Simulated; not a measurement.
# Timings for C2H4CuNO: PBE, PBE0 and more

C2H4CuNO has 9 atoms, and is taken here with a charge of +1 and with spin multiplicity 2. A run at the PBE0-D4/def2-TZVP level (193 basis functions) took 6.5 s, on 4 threads of an Intel Xeon 6975P-C (Granite Rapids), building on an earlier run. Every run below took under ten seconds.

Neighbour distances include: Cu–O 1.76 Å, Cu–N 1.79 Å, C–N 1.17 Å, C–C 1.45 Å. Single points, computed with an electronic-structure code. Settings: def2-TZVP (193 functions); unrestricted; no search from other starts; started from an earlier run. Each one ran with 4 threads of an Intel Xeon 6975P-C (Granite Rapids).

| Method | Energy (hartree) | Wall time |
| --- | --- | --- |
| PBE-D4 | −1848.46381 | 2.1 s |
| r²SCAN-D4 | −1848.82113 | 3.4 s |
| PBE0-D4 | −1848.45340 | 6.5 s |

No ratio to PBE-D4 is drawn for r²SCAN-D4 or PBE0-D4, because of a start from an earlier run.

The PBE0-D4 run was launched with `dft run in.yaml --threads 4 --pin off --events-out ev --progress --plain --max-ram 3916MiB`.

Times are wall-clock times, each measured once on a shared host, where other jobs can slow it. The times of the program are those of a development build of December 2026. The results hold for the settings shown, and need not be converged.
